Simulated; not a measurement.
# What PBE and r²SCAN cost for ZnS

The system is a periodic cell of composition ZnS. A run at the r²SCAN level (24 atoms, 8×8×8 k mesh) took 22 min, on 1 thread of an Intel Xeon Platinum 8259CL (Cascade Lake).

Cell: 24 atoms, space group R3m, edges of 37.838 Å, angles of 5.8°, 20.29 Å³ per atom. Single points with forces, stress, populations and field gradients, computed with an electronic-structure code. Settings: an 8×8×8 k mesh; no spin polarisation. Each one ran with 1 thread of an Intel Xeon Platinum 8259CL (Cascade Lake).

| Method | Basis | Gap (eV) | Pressure (GPa) | Largest force (eV/Å) | Wall time |
| --- | --- | --- | --- | --- | --- |
| PBE | PAW, 420 eV | 2.01 | −0.4 | 0.024 | 8.5 min |
| r²SCAN | PAW, 500 eV | 2.56 | −2.6 | 0.025 | 22 min |

No cost ratio is given, since the runs differ in settings.

The r²SCAN run was launched with `dft run input.yaml --threads 1 --pin off --max-ram 3072MiB --backend cpu --events-out ev --progress --plain --runs-dir out`.

Times are wall-clock times, each measured once on a host shared with other jobs, which makes it rough. The program was a development build of December 2026, and later builds may differ in speed. Gaps are read on the k mesh, which can miss the band edges. Results belong to these settings; their convergence is not shown here.
